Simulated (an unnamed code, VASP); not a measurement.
# The cost of calculations on RuSeS

The system is a crystal of composition RuSeS. A relaxation of cell and atoms at the r²SCAN+rVV10 level (6 atoms, 8×6×4 k mesh) took 48 min in VASP, with 4 MPI ranks on an Intel Xeon Platinum 8375C (Ice Lake).

Starting cell: 6 atoms, space group Pmmn, edges of 3.035, 4.553 and 7.606 Å, angles of 90°, 17.52 Å³ per atom. Relaxation of cell and atoms, computed with VASP 6.6.1. Settings: plane waves to 550 eV with PAW (Ru_pv, S, Se); an 8×6×4 k mesh; no spin polarisation. r²SCAN+rVV10 took 48 min with 4 MPI ranks on an Intel Xeon Platinum 8375C (Ice Lake). Result: relaxed volume 18.00 Å³/atom, no gap.

The time of r²SCAN+rVV10 includes a first relaxation with PBE, which took 10 min.

Starting cell: 6 atoms, space group P1, edges of 3.039, 4.615 and 7.685 Å, angles of 89.6°, 90.3° and 89.5°, 17.97 Å³ per atom. Relaxation of cell and atoms, run with the unnamed code. Settings: plane waves to 420 eV with PAW; a 6×4×2 k mesh; no spin polarisation; PBEsol. Result: relaxed volume 17.53 Å³/atom, no gap.

Each step of the r²SCAN+rVV10 run was launched with `mpirun -np 4 vasp_std > vasp.out`.

Each time is the wall time of a single run on a host shared with other jobs, which makes it rough. The unnamed code was a development build of December 2026. The results hold for the settings shown, and need not be converged.
